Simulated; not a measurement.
Timings for BSiH4OBr: B2PLYP and B2GP-PLYP

BSiH4OBr has 8 atoms, and is taken here with a charge of +1 and with spin multiplicity 2. A run at the B2GP-PLYP/def2-TZVP level (171 basis functions) took 21 s, on 4 threads of an Arm Neoverse V2. Every run below took under a minute.

Neighbour distances include: Si–Br 2.21 Å, Si–O 1.65 Å, B–O 1.35 Å, Si–H 1.47 to 1.48 Å. Single point with forces, computed with an electronic-structure code. Settings: def2-TZVP (171 functions); unrestricted; no search from other starts. B2GP-PLYP (16 frozen orbitals) took 21 s on 4 threads of an Arm Neoverse V2. Result: energy −2965.11011 hartree.

Another geometry was used too. Neighbour distances include: Si–Br 2.08 Å, Si–O 1.62 Å, B–O 1.61 Å, Si–H 1.30 Å. No bond of normal length joins BSiH2OBr, H and H, which come within 1.53 Å. The geometry need not be a minimum. Single point, computed with an electronic-structure code. Settings: 6-31G (66 functions); unrestricted. B2PLYP (16 frozen orbitals) took 2.8 s on 4 threads of an Arm Neoverse V2. Result: energy −2964.57058 hartree.

The B2GP-PLYP/def2-TZVP run was launched with:
    dft run in.yaml --threads 4 --pin off --events-out ev --progress --plain --max-ram 10444MiB

Times are wall-clock times, each measured once on a shared host, where other jobs can slow it. The times of the program are those of a development build of December 2026. Unless noted, its times include a search for a lower state from other starts. The results hold for the settings shown, and need not be converged.
